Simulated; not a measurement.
CH5GeInS: results and run times by method

CH5GeInS (SMILES [CH3][In]1[S][GeH2]1) has 9 atoms, and is taken here as neutral and with spin multiplicity 3, which need not be its ground state. A run at the RPA@HF/def2-TZVPD level (238 basis functions) took 74 s, on 4 threads of an Intel Xeon Platinum 8488C (Sapphire Rapids). Every run below took under five minutes.

Neighbour distances include: In–Ge 2.51 Å, In–S 2.48 Å, In–C 2.13 Å, Ge–S 2.25 Å. Single points, computed with an electronic-structure code. Settings: unrestricted; core potential. Each run used 4 threads of an Intel Xeon Platinum 8488C (Sapphire Rapids).

Method   Basis                       Energy (hartree)  Correlation energy (hartree)  Dipole (D)  Wall time  Notes
r²SCANh  def2-TZVP (196 functions)   −2706.39067       –                             1.76        60 s       also forces
B2PLYP   def2-TZVP (196 functions)   −2705.64146       –                             –           24 s       19 frozen orbitals; also forces
RPA@HF   def2-TZVPD (238 functions)  −2703.81304       −0.96461                      –           74 s       19 frozen orbitals

No ratio to r²SCANh/def2-TZVP is drawn for B2PLYP/def2-TZVP or RPA@HF/def2-TZVPD, since the runs differ in settings.

The RPA@HF/def2-TZVPD run was launched with:
    dft run in.yaml --threads 4 --pin off --events-out ev --progress --plain --max-ram 10444MiB

Each time is the wall time of a single run on a shared host, where other jobs can slow it. The program was a development build of December 2026, and later builds may differ in speed. Unless noted, its times include a search for a lower state from other starts. The results hold for the settings shown, and need not be converged.
